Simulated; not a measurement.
# Timings for Ga32As33: PBEsol and HSE06

The system is a supercell of composition Ga32As33 with a charge of −3 per cell. A run at the HSE06 level (65 atoms, 1×1×1 shifted k mesh) finished in 64 s, on one NVIDIA GB300 GPU and 8 threads of an Arm Neoverse V2. Every run below took under five minutes.

Cell: 65 atoms, edges of 11.320 Å, angles of 90°, 22.32 Å³ per atom. Single point with forces, populations and analysis of states, computed with an electronic-structure code. Settings: plane waves to 420 eV with PAW; a 1×1×1 shifted k mesh; no spin polarisation; symmetry off. HSE06 took 64 s on one NVIDIA GB300 GPU and 8 threads of an Arm Neoverse V2. Result: largest force 0.303 eV/Å.

At one k point in this cell, the results of HSE06 may be off.

Starting cell: 65 atoms, edges of 11.320 Å, angles of 90°, 22.32 Å³ per atom. Its atoms' positions may differ from those above. Relaxation of the atoms, run with an electronic-structure code. Further output: populations. Settings: plane waves to 420 eV with PAW; a 1×1×1 shifted k mesh; no spin polarisation; symmetry off. PBEsol took 22 s on one NVIDIA GB300 GPU and 8 threads of an Arm Neoverse V2. Result: gap 0.43 eV.

The HSE06 run was launched with `dft run in.yaml --threads 8 --pin off --max-ram 118750MiB --runs-dir r --events-out ev --progress --plain --backend cuda --devices 0,`.

Each time is the wall time of a single run on a host shared with other jobs, which makes it rough. Other jobs may have used the GPU too. The program was a development build of December 2026, and later builds may differ in speed. Gaps lie between the cell's highest filled and lowest empty level on the k mesh. Results belong to these settings; their convergence is not shown here.
